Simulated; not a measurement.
# What PBE and CCSD(T) cost for C2H6O3Si

C2H6O3Si (SMILES O=C([SiH3])OCO) has 12 atoms, and is taken here as neutral and with spin multiplicity 1. A run at the CCSD(T)/def2-TZVPP level (281 basis functions) finished in 6.9 min, on 4 threads of an Arm Neoverse V1.

Neighbour distances include: Si–C 1.92 Å, C–O 1.21 to 1.45 Å, Si–H 1.48 Å, O–H 0.96 Å. Single points, run with an electronic-structure code. Each run used 4 threads of an Arm Neoverse V1.

| Method | Basis | Energy (hartree) | Correlation energy (hartree) | HOMO–LUMO gap (eV) | Dipole (D) | Wall time | Notes |
| --- | --- | --- | --- | --- | --- | --- | --- |
| PBE-D4 | def2-TZVPP (281 functions) | −594.64193 | – | 4.45 | 1.25 | 3.5 s | also forces |
| r²SCAN-D4 | def2-TZVPP (281 functions) | −594.94019 | – | 4.94 | 1.34 | 7.0 s | also forces |
| B3LYP-D4 | def2-TZVPP (281 functions) | −595.15951 | – | 6.53 | 1.45 | 7.5 s | also forces |
| PBE0-D4 | def2-TZVPP (281 functions) | −594.66976 | – | 7.00 | – | 4.3 s |  |
| ωB97X-V | def2-TZVPP (281 functions) | −594.97669 | – | 11.72 | – | 11 s |  |
| B2PLYP | def2-TZVPP (281 functions) | −594.78538 | – | – | – | 8.0 s | 10 frozen orbitals |
| MP2 | def2-QZVPP (535 functions) | −594.14888 | −1.23901 | – | – | 46 s | 10 frozen orbitals |
| CCSD(T) | def2-TZVPP (281 functions) | −594.12014 | −1.23309 | – | – | 6.9 min | 10 frozen orbitals |

At the same numerical settings on the same kind of machine, r²SCAN-D4/def2-TZVPP took about 2.0 times as long as PBE-D4/def2-TZVPP, and B3LYP-D4/def2-TZVPP about 2.1 times. No ratio to PBE-D4/def2-TZVPP is drawn for the other higher levels, since the runs differ in settings.

The CCSD(T)/def2-TZVPP run was launched with `dft run in.yaml --threads 4 --pin off --events-out ev --progress --plain --max-ram 10444MiB`.

Times are wall-clock times, each measured once on a shared host, where other jobs can slow it. The program was a development build of December 2026, and later builds may differ in speed. Unless noted, its times include a search for a lower state from other starts. The results hold for the settings shown, and need not be converged.
